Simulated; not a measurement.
# How long does PBE0 take for CH6InN?

CH6InN (SMILES [CH3][InH][NH2]) has 9 atoms, and is taken here as neutral and with spin multiplicity 3, which need not be its ground state. A run at the PBE0/def2-TZVPD level (184 basis functions) took 44 s, on 2 threads of an Intel Xeon at 2.5 GHz (Skylake/Cascade Lake).

Neighbour distances include: In–N 2.02 Å, In–C 2.16 Å, In–H 1.73 Å, N–H 1.01 Å. Single point, run with an electronic-structure code. Settings: def2-TZVPD (184 functions); unrestricted; core potential. PBE0 took 44 s on 2 threads of an Intel Xeon at 2.5 GHz (Skylake/Cascade Lake). Result: energy −286.35266 hartree.

Another geometry was used too. Neighbour distances include: In–N 2.03 Å, In–C 2.21 Å, In–H 1.73 Å, N–H 1.01 Å. Single point, run with an electronic-structure code. Settings: def2-SVP (84 functions); unrestricted; no search from other starts; core potential. r²SCAN-D4 took 6.3 s on 2 threads of an Intel Xeon at 2.5 GHz (Skylake/Cascade Lake). Result: energy −286.36072 hartree.

The PBE0/def2-TZVPD run was launched with `dft run input.yaml --threads 2 --pin off --max-ram 4350MiB --events-out events.jsonl --progress --plain --runs-dir runs`.

Each time is the wall time of a single run on a shared host, where other jobs can slow it. The program was a development build of December 2026, and later builds may differ in speed. Unless noted, its times include a search for a lower state from other starts. The results hold for the settings shown, and need not be converged.
